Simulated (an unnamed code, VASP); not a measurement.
# How long does r²SCAN take for MnO2?

The system is a crystal of composition MnO2. A relaxation of cell and atoms at the r²SCAN level (12 atoms, 12×12×4 k mesh) finished in 17 min in the unnamed code, on 2 threads of an Intel Xeon 6975P-C (Granite Rapids).

Starting cell: 12 atoms, space group P6_322, edges of 5.388, 5.388 and 9.163 Å, angles of 90°, 90° and 120°, 19.20 Å³ per atom. Relaxation of cell and atoms, computed with the unnamed code. Further output: populations. Settings: plane waves to 500 eV with PAW; a 12×12×4 k mesh; spin-polarised. r²SCAN took 17 min on 2 threads of an Intel Xeon 6975P-C (Granite Rapids). Result: relaxed volume 18.97 Å³/atom, no gap, net moment 12.00 μB.

Another cell: 12 atoms, space group P6_322, edges of 5.282, 5.282 and 9.466 Å, angles of 90°, 90° and 120°, 19.06 Å³ per atom. Single point with forces, stress, populations and fields on a grid, computed with VASP 6.6.1. Settings: plane waves to 520 eV with PAW (Mn_pv, O); a 6×6×4 k mesh; spin-polarised; PBE. Result: no gap, pressure 0.4 GPa, largest force 0.046 eV/Å, net moment 7.38 μB.

The r²SCAN run was launched with `dft run input.yaml --threads 2 --pin off --max-ram 5120MiB --backend cpu --events-out ev --progress --plain --runs-dir out`.

Each time is the wall time of a single run on a host shared with other jobs, which makes it rough. The times of the unnamed code are those of a development build of December 2026. With spin, its times can include a search for a lower state. Some runs may not have reached the lowest state. The results hold for the settings shown, and need not be converged.
